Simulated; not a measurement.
# How long does CCSD(T) take for C4H4N2?

C4H4N2 (SMILES C=CC(=N)C#N) has 10 atoms, and is taken here as neutral and with spin multiplicity 1. A run at the CCSD(T)/def2-SVP level (104 basis functions) took 9.0 s, on 4 threads of an Arm Neoverse N1.

Neighbour distances: C–N 1.16 to 1.28 Å, C–C 1.34 to 1.47 Å, N–H 1.03 Å, C–H 1.09 Å. Single points, run with an electronic-structure code. Each one ran with 4 threads of an Arm Neoverse N1.

| Method | Basis | Energy (hartree) | Correlation energy (hartree) | Wall time | Notes |
| --- | --- | --- | --- | --- | --- |
| MP2 | def2-TZVPP (242 functions) | −263.75586 | −1.00968 | 5.7 s | 6 frozen orbitals |
| CCSD(T) | def2-SVP (104 functions) | −263.34754 | −0.90347 | 9.0 s | 6 frozen orbitals |

No ratio is drawn from the two times, since the runs differ in settings.

Another geometry was used too. Neighbour distances: C–N 1.15 to 1.27 Å, C–C 1.33 to 1.46 Å, N–H 1.02 Å, C–H 1.08 Å. Single point, run with an electronic-structure code. Settings: def2-SVP (104 functions); no search from other starts. r²SCAN-D4 took 1.8 s on 4 threads of an Arm Neoverse N1. Result: energy −263.91707 hartree.

The CCSD(T)/def2-SVP run was launched with `dft run input.yaml --threads 4 --pin off --max-ram 8700MiB --events-out events.jsonl --progress --plain --runs-dir runs`.

Times are wall-clock times, each measured once on a host shared with other jobs, which makes it rough. The times of the program are those of a development build of December 2026. Unless noted, its times include a search for a lower state from other starts. Results belong to these settings; their convergence is not shown here.
